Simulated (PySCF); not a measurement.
# C5H7FOS: results and run times by method

C5H7FOS (SMILES O=S1C=CC(F)CC1) has 15 atoms, and is taken here as neutral and with spin multiplicity 1. An NMR calculation at the PBE0/pcSseg-1 level (178 basis functions) took 32 s in PySCF, on 1 thread of an Arm Neoverse V1. Every run below took under five minutes.

Neighbour distances include: S–O 1.47 Å, C–S 1.83 to 1.85 Å, C–F 1.39 Å, C–C 1.32 to 1.52 Å. NMR calculations, computed with PySCF 2.14.0 (with in-house routines). Settings: density fitting. Hardware for each run: 1 thread of an Arm Neoverse V1.
- OLYP (6-31++G**, 190 functions): 69 s; mean C shielding 112.7 ppm, mean H shielding 27.58 ppm, HOMO–LUMO gap 3.37 eV
- PBE0 (pcSseg-1, 178 functions; also field gradients and fields on a grid): 32 s; mean C shielding 99.2 ppm, mean H shielding 27.46 ppm, HOMO–LUMO gap 5.66 eV

No ratio is drawn from the two times, since the runs differ in settings.

Each time is the wall time of a single run on a shared host, where other jobs can slow it. Results belong to these settings; their convergence is not shown here.
